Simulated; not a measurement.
C6H5FO: results and run times by method

C6H5FO (SMILES C=Cc1cocc1F) has 13 atoms, and is taken here as neutral and with spin multiplicity 1. A run at the CCSD(T)/def2-SVP level (137 basis functions) finished in 87 s, on 2 threads of an Intel Xeon at 2.5 GHz (Skylake/Cascade Lake). Every run below took under five minutes.

Neighbour distances: C–F 1.32 Å, C–O 1.34 to 1.35 Å, C–C 1.34 to 1.45 Å, C–H 1.09 to 1.10 Å. Single points, computed with an electronic-structure code. Hardware for each run: 2 threads of an Intel Xeon at 2.5 GHz (Skylake/Cascade Lake).

Method   Basis                       Energy (hartree)  Correlation energy (hartree)  Wall time  Notes
MP2      def2-TZVPP (318 functions)  −405.93160        −1.41871                      42 s       8 frozen orbitals
CCSD(T)  def2-SVP (137 functions)    −405.27057        −1.22690                      87 s       8 frozen orbitals

No cost ratio is given, since the runs differ in settings.

Another geometry was used too. Neighbour distances: C–F 1.34 Å, C–O 1.34 Å, C–C 1.33 to 1.45 Å, C–H 1.07 to 1.08 Å. Single point, run with an electronic-structure code. Settings: def2-SVP (137 functions); no search from other starts. r²SCAN-D4 took 1.8 s on 4 threads of an Arm Neoverse V2. Result: energy −406.13545 hartree.

The CCSD(T)/def2-SVP run was launched with:
    dft run input.yaml --threads 2 --pin off --max-ram 5220MiB --events-out events.jsonl --progress --plain --runs-dir runs

Each time is the wall time of a single run on a shared host, where other jobs can slow it. The times of the program are those of a development build of December 2026. Unless noted, its times include a search for a lower state from other starts. Results belong to these settings; their convergence is not shown here.
